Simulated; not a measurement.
Si16C17 at 3 levels of theory: results, times and hardware

The system is a supercell of composition Si16C17 with a charge of −1 per cell. A run at the HSE06 level (33 atoms, 1×1×1 shifted k mesh) finished in 56 s, on one NVIDIA H100 GPU and 2 threads of an AMD EPYC 7R13 (Zen 3), building on an earlier run.

Cell: 33 atoms, edges of 6.188, 6.188 and 10.129 Å, angles of 90°, 90° and 120°, 10.18 Å³ per atom. Single points with forces, run with an electronic-structure code. Settings: a 1×1×1 shifted k mesh; spin-polarised; total moment held. Each one ran with one NVIDIA H100 GPU and 2 threads of an AMD EPYC 7R13 (Zen 3).

Method  Basis        Gap (eV)  Largest force (eV/Å)  Net moment (μB)  Wall time  Notes
PBE     PAW, 550 eV  0.74      0.023                 1.00             18 s
r²SCAN  PAW, 500 eV  1.29      0.468                 1.00             36 s
HSE06   PAW, 420 eV  –         0.420                 –                56 s       started from an earlier run; also populations, field gradients and analysis of states

No ratio to PBE is drawn for r²SCAN or HSE06, since the runs differ in settings. At one k point in this cell, the results of HSE06 may be off.

Each time is the wall time of a single run on a shared host, where other jobs can slow it. Other jobs may have used the GPU too. The program was a development build of December 2026, and later builds may differ in speed. With spin, its times can include a search for a lower state. Gaps lie between the cell's highest filled and lowest empty level on the k mesh. The 1×1×1 mesh is coarse, and a denser one would cost more. Results belong to these settings; their convergence is not shown here.
